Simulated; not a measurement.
# Timings for SiN2Se: r²SCAN, CCSD(T) and more

SiN2Se (SMILES [Si]=NN=[Se]) has 4 atoms, and is taken here as neutral and with spin multiplicity 3, which need not be its ground state. A run at the CCSD(T)/def2-TZVPP level (152 basis functions) needed 3.0 min, on 1 thread of an Intel Xeon Platinum 8488C (Sapphire Rapids).

Neighbour distances: N–Se 1.73 Å, Si–N 1.65 Å, N–N 1.21 Å. Single points, computed with an electronic-structure code. Settings: unrestricted. Each one ran with 1 thread of an Intel Xeon Platinum 8488C (Sapphire Rapids).

| Method | Basis | Energy (hartree) | Correlation energy (hartree) | Dipole (D) | Wall time | Notes |
| --- | --- | --- | --- | --- | --- | --- |
| PBE0 | def2-TZVPD (174 functions) | −2799.97710 | – | 1.41 | 11 s | also forces |
| CCSD(T) | def2-TZVPP (152 functions) | −2798.40233 | −0.78047 | – | 3.0 min | 16 frozen orbitals |

No ratio is drawn from the two times, since the runs differ in settings. ⟨S²⟩ of the unrestricted determinant reaches 2.31, against 2.00 for a pure spin state.

Another geometry was used too. Neighbour distances: N–Se 1.71 Å, Si–N 1.63 Å, N–N 1.23 Å. Single point, computed with an electronic-structure code. Settings: def2-SVP (78 functions); unrestricted; no search from other starts. r²SCAN-D4 took 2.5 s on 1 thread of an Intel Xeon Platinum 8488C (Sapphire Rapids). Result: energy −2799.90279 hartree.

The CCSD(T)/def2-TZVPP run was launched with `dft run input.yaml --threads 1 --pin off --max-ram 2610MiB --events-out events.jsonl --progress --plain --runs-dir runs`.

Each time is the wall time of a single run on a host shared with other jobs, which makes it rough. The program was a development build of December 2026, and later builds may differ in speed. Unless noted, its times include a search for a lower state from other starts. The results hold for the settings shown, and need not be converged.
